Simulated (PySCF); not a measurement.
# C3H3BFNO2: results and run times by method

C3H3BFNO2 (SMILES N#CC=C(F)B(O)O) has 11 atoms, and is taken here as neutral and with spin multiplicity 1. An NMR calculation at the PBE0/pcSseg-1 level (151 basis functions) took 14 s in PySCF, on 1 thread of an AMD EPYC 7R13 (Zen 3). Every run below took under a minute.

Neighbour distances include: C–F 1.35 Å, C–N 1.15 Å, B–O 1.34 to 1.35 Å, C–C 1.34 to 1.40 Å. NMR calculations, computed with PySCF 2.14.0 (with in-house routines). Settings: density fitting. Each one ran with 1 thread of an AMD EPYC 7R13 (Zen 3).

| Method | Basis | Mean C shielding (ppm) | Mean H shielding (ppm) | HOMO–LUMO gap (eV) | Wall time | Notes |
| --- | --- | --- | --- | --- | --- | --- |
| revPBE | cc-pVDZ (127 functions) | 69.2 | 27.71 | 3.97 | 16 s |  |
| PBE0 | pcSseg-1 (151 functions) | 48.6 | 27.01 | 6.00 | 14 s | also field gradients |

No ratio is drawn from the two times, since the runs differ in settings.

Each time is the wall time of a single run on a shared host, where other jobs can slow it. Results belong to these settings; their convergence is not shown here.
